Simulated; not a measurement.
# CSi: results and run times by method

CSi has 2 atoms, and is taken here with a charge of −1 and with spin multiplicity 6, which need not be its ground state. A run at the CCSDT(Q)/aug-cc-pVTZ level (96 basis functions) finished in 15 s, on one NVIDIA H100 GPU and 2 threads of an AMD EPYC 7R13 (Zen 3). Every run below took under a minute.

Neighbour distances: Si–C 1.82 Å. Single points, computed with an electronic-structure code.

| Method | Basis | Energy (hartree) | Correlation energy (hartree) | Wall time | Hardware | Notes |
| --- | --- | --- | --- | --- | --- | --- |
| PBE | aug-cc-pVTZ (96 functions) | −327.14422 | – | 8.0 s | 1 × NVIDIA H100 + 2 threads, AMD EPYC 7R13 (Zen 3) | unrestricted |
| revPBE | aug-cc-pVTZ (96 functions) | −327.27801 | – | 4.2 s | 1 × NVIDIA H100 + 2 threads, AMD EPYC 7R13 (Zen 3) | unrestricted |
| r²SCAN | aug-cc-pVTZ (96 functions) | −327.29839 | – | 9.5 s | 1 × NVIDIA H100 + 2 threads, AMD EPYC 7R13 (Zen 3) | unrestricted |
| HF | aug-cc-pVTZ (96 functions) | −326.60842 | – | 1.9 s | 1 thread, AMD EPYC 7R13 (Zen 3) | unrestricted |
| B3LYP | aug-cc-pVTZ (96 functions) | −327.35791 | – | 8.0 s | 1 × NVIDIA H100 + 2 threads, AMD EPYC 7R13 (Zen 3) | unrestricted |
| PBE0 | aug-cc-pVTZ (96 functions) | −327.17393 | – | 6.5 s | 1 × NVIDIA H100 + 2 threads, AMD EPYC 7R13 (Zen 3) | unrestricted |
| ωB97M-V | aug-cc-pVTZ (96 functions) | −327.30381 | – | 6.5 s | 1 × NVIDIA H100 + 2 threads, AMD EPYC 7R13 (Zen 3) | unrestricted |
| B2PLYP | aug-cc-pVTZ (96 functions) | −327.18293 | – | 6.5 s | 1 × NVIDIA H100 + 2 threads, AMD EPYC 7R13 (Zen 3) | 6 frozen orbitals; unrestricted |
| RPA@PBE | aug-cc-pVTZ (96 functions) | −326.94172 | −0.35821 | 5.5 s | 1 × NVIDIA H100 + 2 threads, AMD EPYC 7R13 (Zen 3) | 6 frozen orbitals; unrestricted |
| SC-NEVPT2(5,10) | 6-31++G** (42 functions) | −326.69055 | – | 16 s | 1 thread, Arm Neoverse V2 | frozen core; restricted open-shell; also forces |
| CCSD(T) | aug-cc-pVTZ (96 functions) | −326.81429 | −0.20587 | 6.0 s | 1 × NVIDIA H100 + 2 threads, AMD EPYC 7R13 (Zen 3) | 6 frozen orbitals; unrestricted |
| CCSDT(Q) | aug-cc-pVTZ (96 functions) | −326.81675 | −0.20832 | 15 s | 1 × NVIDIA H100 + 2 threads, AMD EPYC 7R13 (Zen 3) | 6 frozen orbitals; unrestricted |

No ratio to PBE/aug-cc-pVTZ is drawn for the higher levels, because of different hardware or settings or searches for a lower state. The highest filled level lies above zero in at least one run, where the extra charge is then held only by the finite basis. CCSDT(Q)/aug-cc-pVTZ lies 2.46 millihartree below CCSD(T)/aug-cc-pVTZ. The T1 diagnostic reaches 0.053, so coupled cluster is less dependable here than usual.

The CCSDT(Q)/aug-cc-pVTZ run was launched with `dft run in.yaml --threads 2 --pin off --events-out ev --progress --plain --max-ram 24576MiB --backend cuda --devices 0, --max-vram 18GiB`.

Times are wall-clock times, each measured once on a host shared with other jobs, which makes it rough. Other jobs may have used the GPU too. The times of the program are those of a development build of December 2026. Unless noted, its times include a search for a lower state from other starts. The results hold for the settings shown, and need not be converged.
